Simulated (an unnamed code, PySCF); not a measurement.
Timings for Si3NH9O: PBE, CCSD(T) and more

Si3NH9O (SMILES N[SiH]([SiH3])O[SiH3]) has 14 atoms, and is taken here as neutral and with spin multiplicity 1. A run at the CCSD(T)/def2-TZVPP level (314 basis functions) finished in 4.2 s in the unnamed code, on one NVIDIA H100 GPU and 2 threads of an AMD EPYC 7R13 (Zen 3).

Neighbour distances include: Si–Si 2.34 Å, Si–O 1.63 to 1.65 Å, Si–N 1.71 Å, Si–H 1.48 to 1.49 Å. Single points, run with the unnamed code. Each run used one NVIDIA H100 GPU and 2 threads of an AMD EPYC 7R13 (Zen 3).

Method     Basis                       Energy (hartree)  Correlation energy (hartree)  HOMO–LUMO gap (eV)  Dipole (D)  Wall time  Notes
PBE-D4     def2-TZVPP (314 functions)  −1003.45810       –                             5.41                1.73        2.7 s      also forces
r²SCAN-D4  def2-TZVPP (314 functions)  −1003.91833       –                             6.02                1.72        2.8 s      also forces
B3LYP-D4   def2-TZVPP (314 functions)  −1004.15895       –                             7.13                1.70        3.3 s      also forces
PBE0-D4    def2-TZVPP (314 functions)  −1003.55601       –                             7.54                –           3.1 s
ωB97X-V    def2-TZVPP (314 functions)  −1003.88789       –                             11.82               –           3.3 s
B2PLYP     def2-TZVPP (314 functions)  −1003.60748       –                             –                   –           2.8 s      17 frozen orbitals
MP2        def2-QZVPP (594 functions)  −1002.49138       −0.88742                      –                   –           4.0 s      17 frozen orbitals
CCSD(T)    def2-TZVPP (314 functions)  −1002.48939       −0.92020                      –                   –           4.2 s      17 frozen orbitals

No ratio to PBE-D4/def2-TZVPP is drawn for the higher levels, because of different settings or a GPU on a shared host.

Another geometry was used too. Neighbour distances include: Si–Si 2.30 Å, Si–O 1.61 to 1.63 Å, Si–N 1.73 Å, Si–H 1.46 to 1.47 Å. TDDFT calculations with polarisability, run with PySCF 2.14.0 (with in-house routines). Settings: density fitting.

Method  Basis                      Lowest singlet excitation (eV)  HOMO–LUMO gap (eV)  Hardware                   Notes
OLYP    6-31++G** (156 functions)  4.92                            4.81                1 thread, Arm Neoverse V1  6 singlets; Tamm–Dancoff
PBE0    def2-SVPD (187 functions)  5.79                            7.02                1 thread, Arm Neoverse V2  6 singlets and 2 triplets

The CCSD(T)/def2-TZVPP run was launched with:
    dft run in.yaml --threads 2 --pin off --events-out ev --progress --plain --max-ram 22528MiB --backend cuda --devices 0, --max-vram 18GiB

Each time is the wall time of a single run on a shared host, where other jobs can slow it. Other jobs may have used the GPU too. The times of the unnamed code are those of a development build of December 2026. Unless noted, its times include a search for a lower state from other starts. Results belong to these settings; their convergence is not shown here.
